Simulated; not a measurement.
# C5H10B2: results and run times by method

C5H10B2 (SMILES BC#CC(C)CB) has 17 atoms, and is taken here as neutral and with spin multiplicity 1. A run at the CCSD(T)/def2-SVP level (148 basis functions) needed 29 s, on 4 threads of an Arm Neoverse V1. Every run below took under a minute.

Neighbour distances: C–C 1.23 to 1.54 Å, B–C 1.50 to 1.56 Å, C–H 1.10 to 1.11 Å, B–H 1.21 Å. Single points, computed with an electronic-structure code. Each one ran with 4 threads of an Arm Neoverse V1.

| Method | Basis | Energy (hartree) | Correlation energy (hartree) | Wall time | Notes |
| --- | --- | --- | --- | --- | --- |
| MP2 | def2-TZVPP (357 functions) | −245.55122 | −1.01594 | 9.3 s | 7 frozen orbitals |
| CCSD(T) | def2-SVP (148 functions) | −245.21691 | −0.94684 | 29 s | 7 frozen orbitals |

No ratio is drawn from the two times, since the runs differ in settings.

Another geometry was used too. Neighbour distances: C–C 1.21 to 1.54 Å, B–C 1.49 to 1.57 Å, C–H 1.09 to 1.10 Å, B–H 1.17 Å. Single point, computed with an electronic-structure code. Settings: def2-SVP (148 functions); no search from other starts. r²SCAN-D4 took 1.9 s on 4 threads of an Arm Neoverse V1. Result: energy −245.80137 hartree.

The CCSD(T)/def2-SVP run was launched with `dft run input.yaml --threads 4 --pin off --max-ram 7830MiB --events-out events.jsonl --progress --plain --runs-dir runs`.

Each time is the wall time of a single run on a host shared with other jobs, which makes it rough. The program was a development build of December 2026, and later builds may differ in speed. Unless noted, its times include a search for a lower state from other starts. The results hold for the settings shown, and need not be converged.
